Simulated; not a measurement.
How long does PBE0 take for C2H2BrNSe?

C2H2BrNSe (SMILES NC1=C(Br)[Se]1) has 7 atoms, and is taken here as neutral and with spin multiplicity 1. A geometry optimisation at the PBE0-D4/def2-SVP level (116 basis functions) finished in 59 s, on 1 thread of an Arm Neoverse V2. Every run below took under a minute.

Neighbour distances at the start include: C–Br 1.84 Å, C–Se 1.98 to 2.02 Å, C–N 1.35 Å, C–C 1.31 Å. Geometry optimisations, run with an electronic-structure code. Settings: def2-SVP (116 functions). Each run used 1 thread of an Arm Neoverse V2.

Method   Energy (hartree)  Dipole (D)  Wall time
HF       −5102.78553       3.36        33 s
PBE0-D4  −5106.35565       3.45        59 s

No cost ratio is given, because of possibly different numbers of steps.

The PBE0-D4 run was launched with:
    dft run input.yaml --threads 1 --pin off --max-ram 2560MiB --backend cpu --events-out ev --progress --plain --runs-dir out

Each time is the wall time of a single run on a host shared with other jobs, which makes it rough. The times of the program are those of a development build of December 2026. Unless noted, its times include a search for a lower state from other starts. The results hold for the settings shown, and need not be converged.
